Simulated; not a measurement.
# CClFI: results and run times by method

CClFI has 4 atoms, and is taken here with a charge of +1 and with spin multiplicity 1. A run at the CCSD(T)/def2-TZVPP level (154 basis functions) finished in 68 s, on 2 threads of an Arm Neoverse V1. Every run below took under five minutes.

Neighbour distances: I–Cl 2.34 Å, C–Cl 2.01 Å, C–F 1.22 Å. Single points, run with an electronic-structure code. Settings: def2-TZVPP (154 functions); core potential. Each one ran with 2 threads of an Arm Neoverse V1.

| Method | Energy (hartree) | Correlation energy (hartree) | HOMO–LUMO gap (eV) | Wall time | Notes |
| --- | --- | --- | --- | --- | --- |
| PBE-D4 | −895.14982 | – | – | 2.1 s |  |
| r²SCAN-D4 | −895.49603 | – | – | 4.2 s |  |
| B3LYP-D4 | −895.58619 | – | – | 2.6 s |  |
| PBE0-D4 | −895.19321 | – | 3.96 | 2.9 s |  |
| ωB97M-V | −895.39930 | – | – | 8.5 s |  |
| CCSD(T) | −894.17847 | −1.08524 | – | 68 s | 11 frozen orbitals |

On like hardware and at like settings, r²SCAN-D4 took about 2.0 times as long as PBE-D4, ωB97M-V about 4.1 times and CCSD(T) about 33 times.

The CCSD(T) run was launched with `dft run in.yaml --threads 2 --pin off --events-out ev --progress --plain --max-ram 4352MiB`.

Each time is the wall time of a single run on a host shared with other jobs, which makes it rough. The times of the program are those of a development build of December 2026. Unless noted, its times include a search for a lower state from other starts. The results hold for the settings shown, and need not be converged.
